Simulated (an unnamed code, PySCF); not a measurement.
# How long does CCSD(T) take for C5H5O3P?

C5H5O3P (SMILES COC(=O)c1occp1) has 14 atoms, and is taken here as neutral and with spin multiplicity 1. A run at the CCSD(T)/def2-SVP level (155 basis functions) needed 63 s in the unnamed code, on 4 threads of an Arm Neoverse V1.

Neighbour distances: C–P 1.72 to 1.77 Å, C–O 1.21 to 1.42 Å, C–C 1.36 to 1.47 Å, C–H 1.09 to 1.10 Å. Single points, computed with the unnamed code. Each run used 4 threads of an Arm Neoverse V1.

| Method | Basis | Energy (hartree) | Correlation energy (hartree) | Wall time | Notes |
| --- | --- | --- | --- | --- | --- |
| MP2 | def2-TZVPP (360 functions) | −759.35606 | −1.63123 | 14 s | 13 frozen orbitals |
| CCSD(T) | def2-SVP (155 functions) | −758.52475 | −1.40563 | 63 s | 13 frozen orbitals |

No cost ratio is given, since the runs differ in settings.

Another geometry was used too. Neighbour distances: C–P 1.73 to 1.76 Å, C–O 1.20 to 1.42 Å, C–C 1.36 to 1.46 Å, C–H 1.07 to 1.09 Å. TDDFT calculation with polarisability and fields on a grid, run with PySCF 2.14.0 (with in-house routines). Settings: def2-SVPD (233 functions); density fitting; PBE0 (6 singlets and 2 triplets). Result: lowest singlet excitation 4.53 eV, HOMO–LUMO gap 5.18 eV.

Another geometry was used too. Neighbour distances: C–P 1.73 to 1.77 Å, C–O 1.21 to 1.42 Å, C–C 1.36 to 1.46 Å, C–H 1.07 to 1.09 Å. Single point, run with the unnamed code. Settings: def2-SVP (155 functions); no search from other starts. r²SCAN-D4 took 2.5 s on 4 threads of an Arm Neoverse V1. Result: energy −759.88584 hartree.

The CCSD(T)/def2-SVP run was launched with `dft run input.yaml --threads 4 --pin off --max-ram 7830MiB --events-out events.jsonl --progress --plain --runs-dir runs`.

Each time is the wall time of a single run on a shared host, where other jobs can slow it. The times of the unnamed code are those of a development build of December 2026. Unless noted, its times include a search for a lower state from other starts. The results hold for the settings shown, and need not be converged.
